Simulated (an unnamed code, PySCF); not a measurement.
C4H6BCl: results and run times by method

C4H6BCl (SMILES ClBC12CC1C2) has 12 atoms, and is taken here as neutral and with spin multiplicity 1. An NMR calculation at the B3LYP/pcSseg-1 level (139 basis functions) needed 16 s in PySCF, on 1 thread of an Arm Neoverse V1.

Neighbour distances include: B–Cl 1.76 Å, C–C 1.48 to 1.52 Å, B–C 1.52 Å, C–H 1.09 to 1.10 Å. NMR calculations, computed with PySCF 2.14.0 (with in-house routines). Settings: pcSseg-1 (139 functions); density fitting. Hardware for each run: 1 thread of an Arm Neoverse V1.

Method   Mean C shielding (ppm)  Mean H shielding (ppm)  HOMO–LUMO gap (eV)  Wall time
LDA      147.1                   28.28                   4.39                15 s
PBE      148.8                   28.71                   4.49                19 s
B3LYP    150.5                   28.99                   6.10                16 s
PBE0     155.7                   28.82                   6.50                16 s
ωB97X-D  156.9                   28.98                   10.10               19 s

At the same numerical settings on the same kind of machine, PBE0 took about 0.86 times as long as PBE. A ratio under one can come from fewer iterations or a quieter host.

Another geometry was used too. Neighbour distances include: B–Cl 1.71 Å, C–C 1.48 to 1.52 Å, B–C 1.51 Å, C–H 1.07 to 1.08 Å. Single point, run with the unnamed code. Settings: def2-SVP (118 functions); no search from other starts; r²SCAN-D4 on 2 threads of an Arm Neoverse V1. Result: energy −640.63780 hartree.

The r²SCAN-D4/def2-SVP run was launched with:
    dft run input.yaml --threads 2 --pin off --max-ram 4350MiB --events-out events.jsonl --progress --plain --runs-dir runs

Times are wall-clock times, each measured once on a shared host, where other jobs can slow it. The results hold for the settings shown, and need not be converged.
